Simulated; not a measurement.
# Al10P10H30: results and run times by method

Al10P10H30 has 50 atoms, and is taken here as neutral and with spin multiplicity 3, which need not be its ground state. A run at the PBE0-D4/def2-SVP level (510 basis functions) needed 36 s, on one NVIDIA H100 GPU and 2 threads of an AMD EPYC 7R13 (Zen 3). Every run below took under a minute.

Neighbour distances: Al–P 2.37 to 2.48 Å, P–H 1.42 Å, Al–H 1.59 to 1.60 Å. Single points, run with an electronic-structure code. Settings: no search from other starts. Hardware for each run: one NVIDIA H100 GPU and 2 threads of an AMD EPYC 7R13 (Zen 3).
- PBE-D4 (def2-SVP, 510 functions; unrestricted; density fitting; started from an earlier run): 14 s; energy −5851.42491 hartree
- SVWN5 (6-31G, 320 functions; restricted open-shell): 14 s; energy −5832.13334 hartree
- PBE0-D4 (def2-SVP, 510 functions; unrestricted; density fitting): 36 s; energy −5851.99747 hartree

No ratio to PBE-D4/def2-SVP is drawn for PBE0-D4/def2-SVP, since the runs differ in settings.

The PBE0-D4/def2-SVP run was launched with `dft run in.yaml --threads 2 --pin off --events-out ev --progress --plain --max-ram 22528MiB --backend cuda --devices 0, --max-vram 18GiB`.

Each time is the wall time of a single run on a host shared with other jobs, which makes it rough. Other jobs may have used the GPU too. The times of the program are those of a development build of December 2026. Results belong to these settings; their convergence is not shown here.
